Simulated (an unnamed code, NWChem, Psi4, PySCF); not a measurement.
# C3H8S at 15 levels of theory: results, times and hardware

C3H8S (SMILES CCCS) has 12 atoms, and is taken here as neutral and with spin multiplicity 1. A run at the CCSD(T)/def2-TZVPP level (247 basis functions) finished in 72 s in the unnamed code, on 4 threads of an Intel Xeon Platinum 8488C (Sapphire Rapids).

Neighbour distances: C–S 1.81 Å, C–C 1.52 Å, S–H 1.34 Å, C–H 1.09 to 1.10 Å. Single points, run with the unnamed code.

| Method | Basis | Energy (hartree) | Correlation energy (hartree) | HOMO–LUMO gap (eV) | Wall time | Hardware | Notes |
| --- | --- | --- | --- | --- | --- | --- | --- |
| PBE | def2-SVP (100 functions) | −516.76419 | – | 5.51 | 9.9 s | 1 thread, Arm Neoverse V1 |  |
| SVWN5 | def2-SVP (100 functions) | −514.60100 | – | 5.43 | 6.3 s | 1 thread, Arm Neoverse V1 |  |
| r²SCAN | def2-SVP (100 functions) | −517.00743 | – | 6.22 | 18 s | 1 thread, Arm Neoverse V1 |  |
| HF | def2-SVP (100 functions) | −515.58152 | – | 13.95 | 4.8 s | 1 thread, Arm Neoverse V1 |  |
| HSE06 | def2-SVP (100 functions) | −516.81294 | – | 6.97 | 11 s | 1 thread, Arm Neoverse V1 |  |
| PBE0 | def2-SVP (100 functions) | −516.82819 | – | 7.76 | 11 s | 1 thread, Arm Neoverse V1 |  |
| ωB97M-V | def2-SVP (100 functions) | −517.00871 | – | 11.85 | 95 s | 1 thread, Arm Neoverse V1 |  |
| B2PLYP | def2-SVP (100 functions) | −516.82164 | – | – | 17 s | 1 thread, Arm Neoverse V1 | 8 frozen orbitals |
| MP2 | def2-SVP (100 functions) | −516.15318 | −0.57165 | – | 5.4 s | 1 thread, Arm Neoverse V1 | 8 frozen orbitals |
| RPA@PBE | def2-SVP (100 functions) | −516.52427 | −0.97068 | – | 17 s | 1 thread, Arm Neoverse V1 | 8 frozen orbitals |
| CCSD(T) | def2-SVP (100 functions) | −516.23072 | −0.64920 | – | 40 s | 1 thread, Arm Neoverse V1 | 8 frozen orbitals |
| CCSD(T) | def2-TZVPP (247 functions) | −516.64728 | −0.79763 | – | 72 s | 4 threads, Intel Xeon Platinum 8488C (Sapphire Rapids) | 8 frozen orbitals |

At the same numerical settings on the same kind of machine, B2PLYP/def2-SVP took about 1.7 times as long as PBE/def2-SVP, MP2/def2-SVP about 0.55 times and RPA@PBE/def2-SVP about 1.7 times. A ratio under one can come from fewer iterations or a quieter host. No ratio to PBE/def2-SVP is drawn for r²SCAN/def2-SVP, CCSD(T)/def2-SVP or CCSD(T)/def2-TZVPP, since the runs differ in hardware or settings. MP2/def2-SVP gives 88 % of the correlation energy of CCSD(T)/def2-SVP.

The geometry is the same as above. Single points, computed with Psi4 1.11. Settings: def2-SVP (100 functions).

| Method | Energy (hartree) | Correlation energy (hartree) | HOMO–LUMO gap (eV) | Dipole (D) | Hardware | Notes |
| --- | --- | --- | --- | --- | --- | --- |
| PBE | −516.76419 | – | 5.51 | 1.53 | 1 thread, Intel Xeon Platinum 8488C (Sapphire Rapids) |  |
| M06-L | −517.09963 | – | 6.24 | 1.70 | 1 thread, AMD EPYC 9R45 (Zen 5) |  |
| HF | −515.58152 | – | 13.95 | 1.70 | 1 thread, Intel Xeon 6975P-C (Granite Rapids) | also forces |
| ωB97X-V | −517.02213 | – | 12.32 | 1.62 | 1 thread, AMD EPYC 9R45 (Zen 5) |  |
| DSD-PBEP86 | −516.51092 | – | – | – | 1 thread, Intel Xeon Platinum 8488C (Sapphire Rapids) | 8 frozen orbitals; density fitting for correlation |
| MP2 | −516.15318 | −0.57165 | – | – | 1 thread, Intel Xeon 6975P-C (Granite Rapids) | 8 frozen orbitals |
| MP3 | −516.20539 | −0.62387 | – | – | 1 thread, Intel Xeon Platinum 8488C (Sapphire Rapids) | 8 frozen orbitals |
| CCSD(T) | −516.23072 | −0.64920 | – | – | 1 thread, AMD EPYC 9R45 (Zen 5) | 8 frozen orbitals |

No ratio to PBE is drawn for the higher levels, since the runs differ in hardware or settings. MP2 gives 88 % of the correlation energy of CCSD(T).

The geometry is the same as above. Single points, computed with NWChem 7.3.0. Settings: def2-SVP (100 functions).

| Method | Energy (hartree) | Correlation energy (hartree) | HOMO–LUMO gap (eV) | Dipole (D) | Hardware | Notes |
| --- | --- | --- | --- | --- | --- | --- |
| PBE | −516.76419 | – | 5.51 | 1.53 | 1 thread, Intel Xeon Platinum 8581C (Emerald Rapids) | also forces |
| r²SCAN | −517.00742 | – | 6.22 | 1.67 | 1 thread, Intel Xeon 6975P-C (Granite Rapids) | also forces |
| HF | −515.58152 | – | 13.95 | 1.70 | 1 thread, Intel Xeon Platinum 8488C (Sapphire Rapids) | also forces |
| PBE0 | −516.82819 | – | 7.76 | 1.62 | 1 thread, Intel Xeon 6975P-C (Granite Rapids) | also forces |
| B2PLYP | −516.82164 | – | – | – | 1 thread, Intel Xeon Platinum 8488C (Sapphire Rapids) | 8 frozen orbitals |
| MP2 | −516.15318 | −0.57165 | – | – | 1 thread, Intel Xeon Platinum 8488C (Sapphire Rapids) | 8 frozen orbitals; also forces |
| CCSD(T) | −516.23072 | −0.64920 | – | – | 1 thread, Intel Xeon Platinum 8581C (Emerald Rapids) | 8 frozen orbitals |

MP2 gives 88 % of the correlation energy of CCSD(T).

The geometry is the same as above. Single points, computed with PySCF 2.14.0. Settings: def2-SVP (100 functions). Hardware for each run: 1 thread of an Intel Xeon at 2.7 GHz.

| Method | Energy (hartree) | Correlation energy (hartree) | HOMO–LUMO gap (eV) | Dipole (D) | Notes |
| --- | --- | --- | --- | --- | --- |
| PBE | −516.76419 | – | 5.51 | 1.53 |  |
| r²SCAN | −517.00743 | – | 6.22 | 1.67 |  |
| PBE0 | −516.82819 | – | 7.76 | 1.62 |  |
| CCSD(T) | −516.23072 | −0.64920 | – | – | 8 frozen orbitals |

The CCSD(T)/def2-TZVPP run was launched with `dft run in.yaml --threads 4 --pin off --events-out ev --progress --plain --max-ram 10444MiB`.

Times are wall-clock times, each measured once on a host shared with other jobs, which makes it rough. The unnamed code was a development build of December 2026, and later builds may differ in speed. Unless noted, its times include a search for a lower state from other starts. The results hold for the settings shown, and need not be converged.
